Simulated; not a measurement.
# What PBE and CCSD(T) cost for Be4O4

Be4O4 has 8 atoms, and is taken here as neutral and with spin multiplicity 1. A run at the CCSD(T)/def2-TZVPP level (200 basis functions) needed 2.4 min, on 4 threads of an Arm Neoverse V1, building on an earlier run. Every run below took under five minutes.

Neighbour distances: Be–O 1.62 Å, Be–Be 2.08 Å. Single points, run with an electronic-structure code. Settings: no search from other starts; started from an earlier run.

| Method | Basis | Energy (hartree) | Correlation energy (hartree) | HOMO–LUMO gap (eV) | Wall time | Hardware | Notes |
| --- | --- | --- | --- | --- | --- | --- | --- |
| LDA | def2-TZVP (200 functions) | −357.52191 | – | 4.21 | 1.1 s | 4 threads, Arm Neoverse V1 |  |
| PBE-D4 | def2-TZVP (200 functions) | −360.00252 | – | 4.14 | 2.0 s | 4 threads, Arm Neoverse V1 |  |
| B97M-V | def2-TZVP (200 functions) | −360.42073 | – | 4.60 | 7.5 s | 4 threads, Arm Neoverse V1 |  |
| r²SCAN-D4 | def2-TZVP (200 functions) | −360.25814 | – | 4.89 | 7.5 s | 2 threads, AMD EPYC 7R43 (Zen 3) |  |
| HF | def2-TZVP (200 functions) | −358.52757 | – | 12.85 | 1.0 s | 4 threads, Arm Neoverse V1 |  |
| CAM-B3LYP-D4 | def2-TZVP (200 functions) | −360.29897 | – | 8.76 | 2.7 s | 4 threads, Arm Neoverse V1 |  |
| PBE0-D4 | def2-TZVP (200 functions) | −360.01099 | – | 6.48 | 2.5 s | 4 threads, Arm Neoverse V1 |  |
| ωB97X-V | def2-TZVP (200 functions) | −360.31279 | – | 10.72 | 7.5 s | 4 threads, Arm Neoverse V1 |  |
| B2PLYP | def2-TZVP (200 functions) | −360.21027 | – | – | 4.7 s | 4 threads, Arm Neoverse V1 | 4 frozen orbitals |
| MP2 | def2-TZVP (200 functions) | −359.75425 | −1.22668 | – | 2.2 s | 4 threads, Arm Neoverse V1 | 4 frozen orbitals |
| RPA@PBE | def2-TZVP (200 functions) | −360.33196 | −1.88174 | – | 4.9 s | 4 threads, Arm Neoverse V1 | 4 frozen orbitals |
| CCSD(T) | def2-TZVPP (200 functions) | −359.80251 | −1.27495 | – | 2.4 min | 4 threads, Arm Neoverse V1 | 4 frozen orbitals |

No ratio to PBE-D4/def2-TZVP is drawn for the higher levels, because of different hardware or settings or a start from an earlier run.

The CCSD(T)/def2-TZVPP run was launched with `dft run in.yaml --threads 4 --pin off --events-out ev --progress --plain --max-ram 3916MiB`.

Times are wall-clock times, each measured once on a host shared with other jobs, which makes it rough. The program was a development build of December 2026, and later builds may differ in speed. Results belong to these settings; their convergence is not shown here.
